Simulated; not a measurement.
# What HF and r²SCAN cost for CH9GeN3O

CH9GeN3O (SMILES NC[NH][GeH]([NH2])[OH]) has 15 atoms, and is taken here as neutral and with spin multiplicity 1. A run at the r²SCAN-D4/def2-SVP level (147 basis functions) finished in 3.6 s, on 2 threads of an Arm Neoverse V2. Every run below took under ten seconds.

Neighbour distances include: Ge–O 1.75 Å, Ge–N 1.80 to 1.85 Å, C–N 1.44 to 1.45 Å, Ge–H 1.50 Å. Single points, computed with an electronic-structure code. Hardware for each run: 2 threads of an Arm Neoverse V2.
- r²SCAN-D4 (def2-SVP, 147 functions; no search from other starts): 3.6 s; energy −2359.40817 hartree, HOMO–LUMO gap 6.39 eV
- HF (STO-3G, 52 functions): 0.32 s; energy −2329.49503 hartree

No ratio is drawn from the two times, since the runs differ in settings.

The r²SCAN-D4/def2-SVP run was launched with `dft run input.yaml --threads 2 --pin off --max-ram 6090MiB --events-out events.jsonl --progress --plain --runs-dir runs`.

Times are wall-clock times, each measured once on a host shared with other jobs, which makes it rough. The program was a development build of December 2026, and later builds may differ in speed. Unless noted, its times include a search for a lower state from other starts. Results belong to these settings; their convergence is not shown here.
